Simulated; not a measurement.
# What PBE and MP2 cost for Ti4Al

Ti4Al has 5 atoms, and is taken here with a charge of +1 and with spin multiplicity 1. A run at the MP2/def2-TZVP level (217 basis functions) needed 82 s, on 4 threads of an Arm Neoverse V2, building on an earlier run. Every run below took under five minutes.

Neighbour distances: Ti–Ti 2.26 to 2.58 Å, Ti–Al 2.60 to 2.68 Å. Single points, run with an electronic-structure code. Settings: no search from other starts. Each run used 4 threads of an Arm Neoverse V2.

| Method | Basis | Energy (hartree) | Correlation energy (hartree) | HOMO–LUMO gap (eV) | Wall time | Notes |
| --- | --- | --- | --- | --- | --- | --- |
| LDA | def2-TZVP (217 functions) | −3630.82109 | – | – | 3.5 s | started from an earlier run |
| PBE-D4 | def2-TZVP (217 functions) | −3638.95475 | – | 0.06 | 7.0 s | started from an earlier run; also forces |
| B97M-V | def2-TZVP (217 functions) | −3638.96528 | – | 0.33 | 24 s | started from an earlier run |
| r²SCAN-D4 | def2-TZVP (217 functions) | −3639.74328 | – | 0.28 | 15 s | started from an earlier run |
| HF | STO-3G (81 functions) | −3597.50861 | – | 6.80 | 1.1 s |  |
| BHLYP-D4 | def2-TZVP (217 functions) | −3639.57700 | – | 3.85 | 37 s | started from an earlier run |
| PBE0-D4 | def2-TZVP (217 functions) | −3638.91780 | – | 2.03 | 20 s | started from an earlier run |
| MP2 | def2-TZVP (217 functions) | −3636.45844 | −1.56802 | – | 82 s | 25 frozen orbitals; started from an earlier run |

No ratio to PBE-D4/def2-TZVP is drawn for the higher levels, since the runs differ in settings.

The MP2/def2-TZVP run was launched with `dft run in.yaml --threads 4 --pin off --events-out ev --progress --plain --max-ram 4787MiB`.

Each time is the wall time of a single run on a host shared with other jobs, which makes it rough. The program was a development build of December 2026, and later builds may differ in speed. The results hold for the settings shown, and need not be converged.
